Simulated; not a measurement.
# C3H11AlN: results and run times by method

C3H11AlN (SMILES C[N+](C)(C)[AlH2]) has 16 atoms, and is taken here with a charge of +1 and with spin multiplicity 1. A run at the r²SCAN-D4/def2-SVP level (129 basis functions) needed 2.8 s, on 2 threads of an Arm Neoverse V1.

Neighbour distances: Al–N 1.97 Å, C–N 1.47 Å, Al–H 1.52 Å, C–H 1.09 to 1.10 Å. Single points, run with an electronic-structure code. Each run used 2 threads of an Arm Neoverse V1.
- r²SCAN-D4 (def2-SVP, 129 functions; no search from other starts): 2.8 s; energy −417.52936 hartree
- HF (STO-3G, 40 functions): 0.22 s; energy −411.29093 hartree

No ratio is drawn from the two times, since the runs differ in settings.

The r²SCAN-D4/def2-SVP run was launched with `dft run input.yaml --threads 2 --pin off --max-ram 4350MiB --events-out events.jsonl --progress --plain --runs-dir runs`.

Each time is the wall time of a single run on a shared host, where other jobs can slow it. The program was a development build of December 2026, and later builds may differ in speed. Unless noted, its times include a search for a lower state from other starts. The results hold for the settings shown, and need not be converged.
